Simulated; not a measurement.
# The cost of calculations on SiHO

SiHO has 3 atoms, and is taken here with a charge of +1 and with spin multiplicity 5, which need not be its ground state. A run at the CCSD(T)/def2-QZVPP level (157 basis functions) took 18 s, on 4 threads of an Arm Neoverse V1.

Neighbour distances: Si–O 1.73 Å, Si–H 1.50 Å. Single points, computed with an electronic-structure code. Settings: unrestricted.

| Method | Basis | Energy (hartree) | Correlation energy (hartree) | Wall time | Hardware | Notes |
| --- | --- | --- | --- | --- | --- | --- |
| PBE | cc-pVDZ (37 functions) | −364.45422 | – | 1.1 s | 1 thread, AMD EPYC 9R45 (Zen 5) |  |
| B97M-V | cc-pVDZ (37 functions) | −364.58302 | – | 1.9 s | 1 thread, AMD EPYC 9R45 (Zen 5) |  |
| r²SCAN | cc-pVDZ (37 functions) | −364.62531 | – | 1.3 s | 1 thread, AMD EPYC 9R45 (Zen 5) | also forces |
| HF | cc-pVDZ (37 functions) | −363.87235 | – | 0.24 s | 1 thread, AMD EPYC 9R45 (Zen 5) |  |
| B3LYP | cc-pVDZ (37 functions) | −364.69838 | – | 0.63 s | 1 thread, AMD EPYC 9R45 (Zen 5) |  |
| BHLYP | cc-pVDZ (37 functions) | −364.66241 | – | 0.57 s | 1 thread, AMD EPYC 9R45 (Zen 5) |  |
| PBE0 | cc-pVDZ (37 functions) | −364.48445 | – | 0.66 s | 1 thread, AMD EPYC 9R45 (Zen 5) | also forces |
| B2PLYP | cc-pVDZ (37 functions) | −364.49724 | – | 0.75 s | 1 thread, AMD EPYC 9R45 (Zen 5) | 6 frozen orbitals |
| MP2 | def2-mTZVP (49 functions) | −364.10470 | −0.20007 | 0.81 s | 1 thread, AMD EPYC 9R45 (Zen 5) | no frozen orbitals; also forces |
| RPA@PBE | cc-pVDZ (37 functions) | −364.16921 | −0.34769 | 1.4 s | 1 thread, AMD EPYC 9R45 (Zen 5) | 6 frozen orbitals |
| CCSD(T) | cc-pVDZ (37 functions) | −364.05572 | −0.18336 | 1.6 s | 1 thread, AMD EPYC 9R45 (Zen 5) | 6 frozen orbitals; also forces |
| CCSD(T) | def2-QZVPP (157 functions) | −364.17973 | −0.25268 | 18 s | 4 threads, Arm Neoverse V1 | 6 frozen orbitals |
| CCSDT(Q) | cc-pVDZ (37 functions) | −364.05689 | −0.18454 | 7.0 s | 1 thread, AMD EPYC 9R45 (Zen 5) | 6 frozen orbitals |

No ratio to PBE/cc-pVDZ is drawn for the higher levels, because of different hardware or settings or searches for a lower state. CCSDT(Q)/cc-pVDZ lies 1.17 millihartree below CCSD(T)/cc-pVDZ.

The CCSD(T)/def2-QZVPP run was launched with `dft run in.yaml --threads 4 --pin off --events-out ev --progress --plain --max-ram 9574MiB`.

Each time is the wall time of a single run on a host shared with other jobs, which makes it rough. The times of the program are those of a development build of December 2026. Unless noted, its times include a search for a lower state from other starts. Results belong to these settings; their convergence is not shown here.
